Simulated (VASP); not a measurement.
# Timings for LiAl31HO48: PBE and r²SCAN

The system is a supercell of composition LiAl31HO48 with a charge of +1 per cell. A run at the r²SCAN level (81 atoms, 1×1×1 k mesh) took 23 min in VASP, on one NVIDIA H100 GPU and 4 MPI ranks on an AMD EPYC 7R13 (Zen 3).

Cell: 81 atoms, edges of 10.361 Å, angles of 55.3°, 8.65 Å³ per atom. Single points with forces, stress and populations, computed with VASP 6.6.1. Settings: a 1×1×1 k mesh; spin-polarised; total moment held.
- PBE (plane waves to 650 eV with PAW (Al, H, Li_sv, O)): 3.7 min on one NVIDIA H100 GPU and 1 MPI rank on an AMD EPYC 7R13 (Zen 3); largest force 0.082 eV/Å, net moment 2.00 μB
- r²SCAN (plane waves to 720 eV with PAW (Al, H, Li_sv, O)): 23 min on one NVIDIA H100 GPU and 4 MPI ranks on an AMD EPYC 7R13 (Zen 3); largest force 0.262 eV/Å, net moment 2.00 μB

No ratio is drawn from the two times, since the runs differ in hardware and settings. The time of r²SCAN includes a first step with PBE, which took 9.6 min. A busy host probably lengthened the run of r²SCAN.

Each step of the r²SCAN run was launched with `mpirun -np 4 vasp_gam > vasp.out`.

Times are wall-clock times, each measured once on a host shared with other jobs, which makes it rough. Other jobs may have used the GPU too. The 1×1×1 mesh is coarse, and a denser one would cost more. The results hold for the settings shown, and need not be converged.
